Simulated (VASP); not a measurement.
# The cost of calculations on HoYRe

The system is a crystal of composition HoYRe. A run at the r²SCAN level (3 atoms, 5×5×5 k mesh) finished in 19 min in VASP, with 1 MPI rank on an Intel Xeon Platinum 8375C (Ice Lake).

Cell: 3 atoms, space group R3m, edges of 4.924 Å, angles of 60°, 28.15 Å³ per atom. Single points with forces and stress, computed with VASP 6.6.1. Settings: a 5×5×5 k mesh; no spin polarisation. Each one ran with 1 MPI rank on an Intel Xeon Platinum 8375C (Ice Lake).
- PBE (plane waves to 600 eV with PAW (Ho, Re, Y_sv)): 3.3 min; no gap, pressure −1.7 GPa, largest force 1.122 eV/Å
- r²SCAN (plane waves to 800 eV with PAW (Ho, Re, Y_sv)): 19 min; no gap, pressure −2.7 GPa, largest force 1.207 eV/Å

No ratio is drawn from the two times, since the runs differ in settings. The forces show that the atoms are well away from equilibrium. The time of r²SCAN includes a first step with PBE, which took 8.1 min.

Each step of the r²SCAN run was launched with `mpirun -np 1 vasp_std > vasp.out`.

Each time is the wall time of a single run on a host shared with other jobs, which makes it rough. The results hold for the settings shown, and need not be converged.
